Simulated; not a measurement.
# How long does PBE0 take for CRh?

CRh has 2 atoms, and is taken here with a charge of +1 and with spin multiplicity 3, which need not be its ground state. A run at the PBE0-D4/def2-SVP level (45 basis functions) took 1.9 s, on 2 threads of a virtual AMD Turin (Zen 5).

Neighbour distances: Rh–C 1.66 Å. Single points, run with an electronic-structure code. Settings: unrestricted; core potential. Each one ran with 2 threads of a virtual AMD Turin (Zen 5).

| Method | Basis | Energy (hartree) | Wall time | Notes |
| --- | --- | --- | --- | --- |
| LDA | def2-TZVPP | −147.65803 | 4.2 s |  |
| PBE-D4 | def2-TZVPP | −148.20199 | 10 s |  |
| r²SCAN-D4 | def2-TZVPP | −148.24011 | 20 s |  |
| B3LYP-D4 | def2-TZVPP | −148.25544 | 4.3 s |  |
| PBE0-D4 | def2-SVP (45 functions) | −148.07403 | 1.9 s |  |
| ωB97M-V | def2-TZVPP | −148.11439 | 12 s |  |
| B2PLYP | def2-TZVPP | −148.10598 | 8.3 s | 1 frozen orbital |

No ratio to PBE-D4/def2-TZVPP is drawn for the higher levels, because of different settings or searches for a lower state.

The PBE0-D4/def2-SVP run was launched with `dft run input.yaml --threads 2 --pin off --max-ram 5120MiB --backend cpu --events-out ev --progress --plain --runs-dir out`.

Each time is the wall time of a single run on a host shared with other jobs, which makes it rough. The program was a development build of December 2026, and later builds may differ in speed. Unless noted, its times include a search for a lower state from other starts. The results hold for the settings shown, and need not be converged.
